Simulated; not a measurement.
# CH5GeN at 2 levels of theory: results, times and hardware

CH5GeN (SMILES N[CH2][GeH]) has 8 atoms, and is taken here as neutral and with spin multiplicity 1. A run at the r²SCAN-D4/def2-SVP level (85 basis functions) took 2.8 s, on 2 threads of an Intel Xeon at 2.5 GHz (Skylake/Cascade Lake). Every run below took under ten seconds.

Neighbour distances include: Ge–C 2.06 Å, C–N 1.46 Å, Ge–H 1.64 Å, N–H 1.02 Å. Single points, run with an electronic-structure code. Each run used 2 threads of an Intel Xeon at 2.5 GHz (Skylake/Cascade Lake).

| Method | Basis | Energy (hartree) | Wall time | Notes |
| --- | --- | --- | --- | --- |
| r²SCAN-D4 | def2-SVP (85 functions) | −2172.40523 | 2.8 s | no search from other starts |
| HF | STO-3G (33 functions) | −2145.71440 | 0.75 s |  |

No ratio is drawn from the two times, since the runs differ in settings.

The r²SCAN-D4/def2-SVP run was launched with `dft run input.yaml --threads 2 --pin off --max-ram 4350MiB --events-out events.jsonl --progress --plain --runs-dir runs`.

Each time is the wall time of a single run on a host shared with other jobs, which makes it rough. The times of the program are those of a development build of December 2026. Unless noted, its times include a search for a lower state from other starts. Results belong to these settings; their convergence is not shown here.
